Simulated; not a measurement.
NaErS2 at 3 levels of theory: results, times and hardware

The system is a crystal of composition NaErS2. A run at the PBEsol0 level (4 atoms, 4×4×4 k mesh) finished in 9.5 min, on 2 threads of an Intel Xeon Platinum 8488C (Sapphire Rapids).

Cell: 4 atoms, space group R-3m, edges of 6.980 Å, angles of 32.7°, 22.11 Å³ per atom. Single points with forces and stress, run with an electronic-structure code. Settings: plane waves to 420 eV with PAW.

Method   k mesh  Gap (eV)  Pressure (GPa)  Largest force (eV/Å)  Net moment (μB)  Wall time  Hardware                                                Notes
PBE      8×8×8   0.23      1.3             –                     2.99             4.1 min    1 thread, Intel Xeon at 2.3 GHz                         spin-polarised; also bands on a path
PBEsol   6×6×6   none      −1.8            0.277                 –                5.4 s      1 thread, Intel Xeon 6975P-C (Granite Rapids)           no spin polarisation
PBEsol0  4×4×4   3.70      −1.2            –                     3.00             9.5 min    2 threads, Intel Xeon Platinum 8488C (Sapphire Rapids)  spin-polarised; also bands on a path

No ratio to PBE is drawn for PBEsol0, since the runs differ in hardware and settings.

The PBEsol0 run was launched with:
    dft run input.yaml --threads 2 --pin off --max-ram 5632MiB --backend cpu --events-out ev --progress --plain --runs-dir out

Each time is the wall time of a single run on a shared host, where other jobs can slow it. The times of the program are those of a development build of December 2026. With spin, its times can include a search for a lower state. Gaps are read on the k mesh, which can miss the band edges. Some runs may not have reached the lowest state. The results hold for the settings shown, and need not be converged.
